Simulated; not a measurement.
# The cost of calculations on C2H7BO

C2H7BO has 11 atoms, and is taken here as neutral and with spin multiplicity 1. A run at the CCSD(T)/def2-TZVPP level (222 basis functions) finished in 1.8 min, on 4 threads of an Intel Xeon at 2.5 GHz. Every run below took under five minutes.

Neighbour distances: B–O 1.59 Å, B–C 1.45 to 1.55 Å, O–H 0.97 to 1.17 Å, C–H 1.09 to 1.10 Å. The geometry comes from a search for a transition state. Single points, computed with an electronic-structure code. Each run used 4 threads of an Intel Xeon at 2.5 GHz.

| Method | Basis | Energy (hartree) | Correlation energy (hartree) | HOMO–LUMO gap (eV) | Wall time | Notes |
| --- | --- | --- | --- | --- | --- | --- |
| LDA | def2-TZVPP (222 functions) | −178.93408 | – | – | 3.2 s |  |
| PBE-D4 | def2-TZVPP (222 functions) | −180.28901 | – | – | 3.9 s |  |
| B97M-V | def2-TZVPP (222 functions) | −180.50613 | – | – | 12 s |  |
| r²SCAN-D4 | def2-TZVPP (222 functions) | −180.41423 | – | – | 6.0 s |  |
| HF | STO-3G (27 functions) | −176.96791 | – | – | 0.62 s |  |
| B3LYP-D4 | def2-TZVPP (222 functions) | −180.53886 | – | – | 8.6 s |  |
| PBE0-D4 | def2-TZVPP (222 functions) | −180.30511 | – | 6.43 | 5.5 s |  |
| ωB97M-V | def2-TZVPP (222 functions) | −180.42738 | – | – | 19 s |  |
| PBE-QIDH | def2-TZVPP (222 functions) | −180.27226 | – | – | 15 s | 4 frozen orbitals |
| MP2 | def2-QZVPP (438 functions) | −180.13383 | −0.77347 | – | 39 s | 4 frozen orbitals |
| RPA@PBE | def2-TZVPP (222 functions) | −180.49780 | −1.18605 | – | 13 s | 4 frozen orbitals |
| CCSD(T) | def2-TZVPP (222 functions) | −180.13874 | −0.78686 | – | 1.8 min | 4 frozen orbitals |

With matching settings and hardware, r²SCAN-D4/def2-TZVPP took about 1.5 times as long as PBE-D4/def2-TZVPP, PBE0-D4/def2-TZVPP about 1.4 times and CCSD(T)/def2-TZVPP about 27 times. No ratio to PBE-D4/def2-TZVPP is drawn for some of the others, because of different settings or possibly different loads on the hosts.

The CCSD(T)/def2-TZVPP run was launched with `dft run in.yaml --threads 4 --pin off --events-out ev --progress --plain --max-ram 9574MiB`.

Times are wall-clock times, each measured once on a shared host, where other jobs can slow it. The program was a development build of December 2026, and later builds may differ in speed. Unless noted, its times include a search for a lower state from other starts. Results belong to these settings; their convergence is not shown here.
